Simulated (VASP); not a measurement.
# How long does r²SCAN take for BP2?

The system is a crystal of composition BP2. A run at the r²SCAN level (6 atoms, 12×12×4 k mesh) finished in 8.0 min in VASP, with 1 MPI rank on an AMD EPYC (Zen 3). Every run below took under ten minutes.

Cell: 6 atoms, space group P4/nmm, edges of 3.120, 3.120 and 9.258 Å, angles of 90°, 15.02 Å³ per atom. Single points with forces, stress and fields on a grid, computed with VASP 6.6.1. Settings: a 12×12×4 k mesh; no spin polarisation.
- PBE (plane waves to 520 eV with PAW (B, P)): 76 s with 1 MPI rank on an Intel Xeon Platinum 8488C (Sapphire Rapids); no gap, pressure −0.3 GPa, largest force 0.012 eV/Å
- r²SCAN (plane waves to 550 eV with PAW (B, P)): 8.0 min with 1 MPI rank on an AMD EPYC (Zen 3); no gap, pressure −1.7 GPa, largest force 0.129 eV/Å

No cost ratio is given, since the runs differ in hardware and settings. The time of r²SCAN includes a first step with PBE, which took 2.1 min.

Each step of the r²SCAN run was launched with `mpirun -np 1 vasp_std > vasp.out`.

Each time is the wall time of a single run on a host shared with other jobs, which makes it rough. Results belong to these settings; their convergence is not shown here.
